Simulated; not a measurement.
# MgCo3: results and run times by method

The system is a crystal of composition MgCo3. A relaxation of cell and atoms at the r²SCAN level (4 atoms, 12×12×12 k mesh) took 3.5 min, on 1 thread of an Intel Xeon Platinum 8375C (Ice Lake). Every run below took under five minutes.

Starting cell: 4 atoms, space group Pm-3m, edges of 3.657 Å, angles of 90°, 12.23 Å³ per atom. Relaxations of cell and atoms, computed with an electronic-structure code. Further output: populations and fields on a grid. Settings: a 12×12×12 k mesh; spin-polarised.

| Method | Basis | Relaxed volume (Å³/atom) | Gap (eV) | Net moment (μB) | Wall time | Hardware |
| --- | --- | --- | --- | --- | --- | --- |
| PBE | PAW, 420 eV | 12.33 | none | 4.62 | 96 s | 1 thread, Arm Neoverse V2 |
| r²SCAN | PAW, 500 eV | 12.26 | none | 4.74 | 3.5 min | 1 thread, Intel Xeon Platinum 8375C (Ice Lake) |

No ratio is drawn from the two times, since the runs differ in hardware and settings.

The r²SCAN run was launched with `dft run input.yaml --threads 1 --pin off --max-ram 2560MiB --backend cpu --events-out ev --progress --plain --runs-dir out`.

Times are wall-clock times, each measured once on a shared host, where other jobs can slow it. The times of the program are those of a development build of December 2026. With spin, its times can include a search for a lower state. Some runs may not have reached the lowest state. The results hold for the settings shown, and need not be converged.
